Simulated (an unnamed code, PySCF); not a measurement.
# How long does CCSD(T) take for C3H4N4?

C3H4N4 (SMILES C=Nc1ncn[nH]1) has 11 atoms, and is taken here as neutral and with spin multiplicity 1. A run at the CCSD(T)/def2-SVP level (118 basis functions) finished in 2.0 min in the unnamed code, on 2 threads of an AMD EPYC (Zen 3).

Neighbour distances: N–N 1.34 Å, C–N 1.28 to 1.38 Å, N–H 1.02 Å, C–H 1.09 to 1.10 Å. Single points, computed with the unnamed code. Hardware for each run: 2 threads of an AMD EPYC (Zen 3).
- MP2 (def2-TZVPP, 273 functions; 7 frozen orbitals): 57 s; energy −335.07679 hartree, correlation energy −1.26348 hartree
- CCSD(T) (def2-SVP, 118 functions; 7 frozen orbitals): 2.0 min; energy −334.53545 hartree, correlation energy −1.10488 hartree

No ratio is drawn from the two times, since the runs differ in settings.

Another geometry was used too. Neighbour distances: N–N 1.33 Å, C–N 1.26 to 1.37 Å, N–H 1.01 Å, C–H 1.07 to 1.09 Å. NMR calculation with field gradients and fields on a grid, computed with PySCF 2.14.0 (with in-house routines). Settings: pcSseg-1 (139 functions); density fitting; PBE0. Result: mean C shielding 26.6 ppm, mean H shielding 23.14 ppm, HOMO–LUMO gap 5.74 eV.

Neighbour distances: N–N 1.33 Å, C–N 1.26 to 1.37 Å, N–H 1.01 Å, C–H 1.07 to 1.09 Å. Single point, run with the unnamed code. Settings: def2-SVP (118 functions); no search from other starts. r²SCAN-D4 took 12 s on 2 threads of an AMD EPYC (Zen 3). Result: energy −335.26442 hartree, HOMO–LUMO gap 4.09 eV.

The CCSD(T)/def2-SVP run was launched with `dft run input.yaml --threads 2 --pin off --max-ram 5220MiB --events-out events.jsonl --progress --plain --runs-dir runs`.

Each time is the wall time of a single run on a shared host, where other jobs can slow it. The times of the unnamed code are those of a development build of December 2026. Unless noted, its times include a search for a lower state from other starts. Results belong to these settings; their convergence is not shown here.
